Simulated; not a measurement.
Ge5Si19O48 at 2 levels of theory: results, times and hardware

The system is a periodic cell of composition Ge5Si19O48. A run at the HSE06 level (72 atoms, 1×1×1 shifted k mesh) finished in 44 s, on one NVIDIA H100 GPU and 2 threads of an AMD EPYC 7R13 (Zen 3). Every run below took under a minute.

Cell: 72 atoms, space group P1, edges of 9.906, 9.921 and 10.955 Å, angles of 90°, 90° and 120°, 12.95 Å³ per atom. Single point with forces, populations and analysis of states, run with an electronic-structure code. Settings: plane waves to 420 eV with PAW; a 1×1×1 shifted k mesh; no spin polarisation; symmetry off. HSE06 took 44 s on one NVIDIA H100 GPU and 2 threads of an AMD EPYC 7R13 (Zen 3). Result: gap 7.62 eV, largest force 0.355 eV/Å.

Starting cell: 72 atoms, space group P1, edges of 9.917, 9.917 and 10.979 Å, angles of 90°, 90° and 120°, 12.99 Å³ per atom. Relaxation of the atoms and part of the cell, run with an electronic-structure code. Further output: populations. Settings: plane waves to 420 eV with PAW; a 1×1×1 shifted k mesh; no spin polarisation; symmetry off. PBEsol took 18 s on one NVIDIA H100 GPU and 2 threads of an AMD EPYC 7R13 (Zen 3). Result: relaxed volume 12.95 Å³/atom, gap 5.56 eV.

The HSE06 run was launched with:
    dft run in.yaml --threads 2 --pin off --max-ram 30400MiB --runs-dir r --events-out ev --progress --plain --backend cuda --devices 0, --max-vram 18GiB

Each time is the wall time of a single run on a shared host, where other jobs can slow it. Other jobs may have used the GPU too. The times of the program are those of a development build of December 2026. Gaps are read on the k mesh, which can miss the band edges. The 1×1×1 mesh is coarse, and a denser one would cost more. The results hold for the settings shown, and need not be converged.
